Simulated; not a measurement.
# Sn6Bi at 5 levels of theory: results, times and hardware

Sn6Bi has 7 atoms, and is taken here with a charge of −1 and with spin multiplicity 1. A run at the RPA@PBE/def2-SVPD level (224 basis functions) needed 24 s, on 4 threads of an Arm Neoverse V2, building on an earlier run.

Neighbour distances: Sn–Bi 3.10 to 3.22 Å, Sn–Sn 2.80 to 3.42 Å. Single points, run with an electronic-structure code. Settings: no search from other starts; core potential; started from an earlier run. Each one ran with 4 threads of an Arm Neoverse V2.

| Method | Basis | Energy (hartree) | Correlation energy (hartree) | HOMO–LUMO gap (eV) | Wall time | Notes |
| --- | --- | --- | --- | --- | --- | --- |
| PBE-D4 | def2-SVP (182 functions) | −1500.85496 | – | 0.96 | 5.0 s | also forces |
| r²SCAN-D4 | def2-SVP (182 functions) | −1501.37935 | – | 1.08 | 10 s |  |
| PBE0-D4 | def2-SVP (182 functions) | −1500.85880 | – | 2.05 | 11 s |  |
| MP2 | def2-SVPD (224 functions) | −1494.72401 | −0.82587 | – | 16 s | 28 frozen orbitals |
| RPA@PBE | def2-SVPD (224 functions) | −1495.02456 | −1.21964 | – | 24 s | 28 frozen orbitals |

No ratio to PBE-D4/def2-SVP is drawn for the higher levels, since the runs differ in settings.

The RPA@PBE/def2-SVPD run was launched with `dft run in.yaml --threads 4 --pin off --events-out ev --progress --plain --max-ram 4787MiB`.

Times are wall-clock times, each measured once on a host shared with other jobs, which makes it rough. The times of the program are those of a development build of December 2026. Results belong to these settings; their convergence is not shown here.
